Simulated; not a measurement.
C2H10InN3: results and run times by method

C2H10InN3 (SMILES C[N](C)[In]([NH2])[NH2]) has 16 atoms, and is taken here as neutral and with spin multiplicity 1. A run at the CCSD(T)/def2-TZVPP level (345 basis functions) finished in 19 s, on one NVIDIA H100 GPU and 2 threads of an AMD EPYC 7R13 (Zen 3). Every run below took under a minute.

Neighbour distances: In–N 2.01 to 2.03 Å, C–N 1.44 Å, N–H 1.01 Å, C–H 1.09 to 1.10 Å. Single points, run with an electronic-structure code. Settings: core potential. Each run used one NVIDIA H100 GPU and 2 threads of an AMD EPYC 7R13 (Zen 3).

Method      Basis                       Energy (hartree)  Correlation energy (hartree)  HOMO–LUMO gap (eV)  Dipole (D)  Wall time  Notes
LDA         def2-TZVPP (345 functions)  −434.29086        –                             2.88                –           2.8 s
BLYP-D4     def2-TZVPP (345 functions)  −436.60225        –                             2.88                –           6.0 s
B97M-V      def2-TZVPP (345 functions)  −436.69799        –                             3.32                –           6.5 s
r²SCAN-D4   def2-TZVPP (345 functions)  −436.65668        –                             3.47                0.27        5.5 s      also forces
HSE06-D4    def2-TZVPP (345 functions)  −436.42844        –                             4.33                –           13 s
PBE0-D4     def2-TZVPP (345 functions)  −436.44412        –                             5.10                –           8.0 s
r²SCANh-D4  def2-TZVPP (345 functions)  −436.63020        –                             4.26                –           6.0 s
PBE-QIDH    def2-TZVPP (345 functions)  −436.20066        –                             –                   –           12 s       9 frozen orbitals
MP2         def2-QZVPP (667 functions)  −435.77909        −1.55479                      –                   –           9.5 s      9 frozen orbitals
RPA@PBE     def2-TZVPP (345 functions)  −436.16744        −2.03386                      –                   –           14 s       9 frozen orbitals
CCSD(T)     def2-TZVPP (345 functions)  −435.59101        −1.38099                      –                   –           19 s       9 frozen orbitals

No ratio to LDA/def2-TZVPP is drawn for the higher levels, because of different settings or a GPU on a shared host.

The CCSD(T)/def2-TZVPP run was launched with:
    dft run in.yaml --threads 2 --pin off --events-out ev --progress --plain --max-ram 32768MiB --backend cuda --devices 0, --max-vram 18GiB

Each time is the wall time of a single run on a host shared with other jobs, which makes it rough. Other jobs may have used the GPU too. The program was a development build of December 2026, and later builds may differ in speed. Unless noted, its times include a search for a lower state from other starts. The results hold for the settings shown, and need not be converged.
